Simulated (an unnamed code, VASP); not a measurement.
# Timings for CoH4O2Cl2: PBE and r²SCAN

The system is a crystal of composition CoH4O2Cl2. A run at the r²SCAN+U level (18 atoms, 4×4×3 k mesh) took 80 min in VASP, with 1 MPI rank on an AMD EPYC (Zen 5).

Starting cell: 9 atoms, space group C2/m, edges of 5.800, 5.800 and 3.594 Å, angles of 99.7°, 99.7° and 93.3°, 13.00 Å³ per atom. Relaxation of cell and atoms, run with the unnamed code. Further output: populations. Settings: plane waves to 420 eV with PAW; a 6×6×10 k mesh; spin-polarised; PBE. Result: relaxed volume 13.45 Å³/atom, gap 0.59 eV, net moment 3.00 μB.

Another cell: 18 atoms, space group C2/m, edges of 5.616, 5.616 and 7.137 Å, angles of 94.9°, 94.9° and 99.2°, 12.24 Å³ per atom. Single point with forces, stress and populations, computed with VASP 6.6.1. Settings: plane waves to 660 eV with PAW (Cl, Co, H, O); a 4×4×3 k mesh; spin-polarised. r²SCAN+U (U = 3 eV on Co) took 80 min with 1 MPI rank on an AMD EPYC (Zen 5). Result: gap 3.79 eV, pressure 14.5 GPa, largest force 9.452 eV/Å.

The forces show that the atoms are well away from equilibrium. The time of r²SCAN+U includes a first step with PBE, which took 45 min.

Each step of the r²SCAN+U run was launched with `mpirun -np 1 vasp_std > vasp.out`.

Each time is the wall time of a single run on a host shared with other jobs, which makes it rough. Gaps are read on the k mesh, which can miss the band edges. The results hold for the settings shown, and need not be converged.
